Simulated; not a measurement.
# The cost of calculations on B2PH3BrF

B2PH3BrF has 8 atoms, and is taken here with a charge of +1 and with spin multiplicity 2. A run at the BHLYP/cc-pVTZ level (209 basis functions) needed 9.5 s, on 4 threads of an Arm Neoverse V2. Every run below took under ten seconds.

Neighbour distances include: B–Br 1.98 Å, B–P 1.86 Å, B–F 1.32 Å, B–B 1.69 Å. The geometry need not be a minimum. Single point with forces, computed with an electronic-structure code. Settings: cc-pVTZ (209 functions); unrestricted. BHLYP took 9.5 s on 4 threads of an Arm Neoverse V2. Result: energy −3066.60580 hartree.

Another geometry was used too. Neighbour distances include: B–Br 1.89 Å, B–P 1.78 Å, B–F 1.29 Å, B–B 1.73 Å. The geometry need not be a minimum. Single point, run with an electronic-structure code. Settings: 6-31G (73 functions); unrestricted. PBE0-DH (17 frozen orbitals) took 6.5 s on 4 threads of an Arm Neoverse V2. Result: energy −3065.31840 hartree.

The BHLYP/cc-pVTZ run was launched with `dft run in.yaml --threads 4 --pin off --events-out ev --progress --plain --max-ram 10444MiB`.

Times are wall-clock times, each measured once on a shared host, where other jobs can slow it. The program was a development build of December 2026, and later builds may differ in speed. Unless noted, its times include a search for a lower state from other starts. Results belong to these settings; their convergence is not shown here.
